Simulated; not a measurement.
# Timings for C3H9BN2O: r²SCAN, CCSD(T) and more

C3H9BN2O (SMILES CNB(C)NC=O) has 16 atoms, and is taken here as neutral and with spin multiplicity 1. A run at the CCSD(T)/def2-SVP level (143 basis functions) needed 33 s, on 4 threads of an Arm Neoverse V1. Every run below took under a minute.

Neighbour distances include: C–O 1.23 Å, C–N 1.37 to 1.44 Å, B–N 1.40 to 1.48 Å, B–C 1.59 Å. Single points, run with an electronic-structure code. Each run used 4 threads of an Arm Neoverse V1.

| Method | Basis | Energy (hartree) | Correlation energy (hartree) | Wall time | Notes |
| --- | --- | --- | --- | --- | --- |
| MP2 | def2-TZVPP (343 functions) | −328.77934 | −1.25870 | 8.4 s | 7 frozen orbitals |
| CCSD(T) | def2-SVP (143 functions) | −328.26238 | −1.11279 | 33 s | 7 frozen orbitals |

No ratio is drawn from the two times, since the runs differ in settings.

Another geometry was used too. Neighbour distances include: C–O 1.21 Å, C–N 1.35 to 1.44 Å, B–N 1.38 to 1.47 Å, B–C 1.59 Å. Single point, computed with an electronic-structure code. Settings: def2-SVP (143 functions); no search from other starts. r²SCAN-D4 took 1.9 s on 4 threads of an Arm Neoverse V1. Result: energy −328.98790 hartree.

The CCSD(T)/def2-SVP run was launched with `dft run input.yaml --threads 4 --pin off --max-ram 7830MiB --events-out events.jsonl --progress --plain --runs-dir runs`.

Times are wall-clock times, each measured once on a shared host, where other jobs can slow it. The program was a development build of December 2026, and later builds may differ in speed. Unless noted, its times include a search for a lower state from other starts. Results belong to these settings; their convergence is not shown here.
